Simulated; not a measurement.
# The cost of calculations on C5H3CrO5P

C5H3CrO5P has 15 atoms, and is taken here as neutral and with spin multiplicity 1. A run at the CCSD(T)/def2-SVP level (183 basis functions) finished in 8.2 s, on one NVIDIA H100 GPU and 4 threads of an AMD EPYC 7R13 (Zen 3). Every run below took under ten seconds.

Neighbour distances: Cr–P 2.32 Å, Cr–C 1.85 to 1.88 Å, C–O 1.15 Å, P–H 1.42 Å. Single points, run with an electronic-structure code. Hardware for each run: one NVIDIA H100 GPU and 4 threads of an AMD EPYC 7R13 (Zen 3).

| Method | Basis | Energy (hartree) | Dipole (D) | Wall time | Notes |
| --- | --- | --- | --- | --- | --- |
| LDA | def2-TZVPP | −1946.82046 | 3.87 | 5.3 s | also forces |
| PBE-D4 | def2-TZVPP | −1953.72116 | 3.66 | 7.6 s | also forces |
| B97M-V | def2-TZVPP | −1954.20858 | 3.52 | 4.8 s | also forces |
| r²SCAN-D4 | def2-TZVPP | −1954.34695 | 3.78 | 3.8 s | also forces |
| B3LYP-D4 | def2-TZVPP | −1954.70948 | 3.67 | 4.2 s | also forces |
| PBE0-D4 | def2-TZVPP | −1953.67541 | 3.72 | 4.1 s | also forces |
| ωB97M-V | def2-TZVPP | −1954.39323 | 3.48 | 4.7 s | also forces |
| B2PLYP | def2-TZVPP | −1954.00448 | – | 4.9 s |  |
| MP2 | def2-TZVPP | −1952.43074 | – | 4.8 s |  |
| CCSD(T) | def2-SVP (183 functions) | −1950.89631 | – | 8.2 s |  |

No ratio to PBE-D4/def2-TZVPP is drawn for the higher levels, because of different settings or a GPU on a shared host.

Times are wall-clock times, each measured once on a shared host, where other jobs can slow it. Other jobs may have used the GPU too. The times of the program are those of a development build of December 2026. Unless noted, its times include a search for a lower state from other starts. The results hold for the settings shown, and need not be converged.
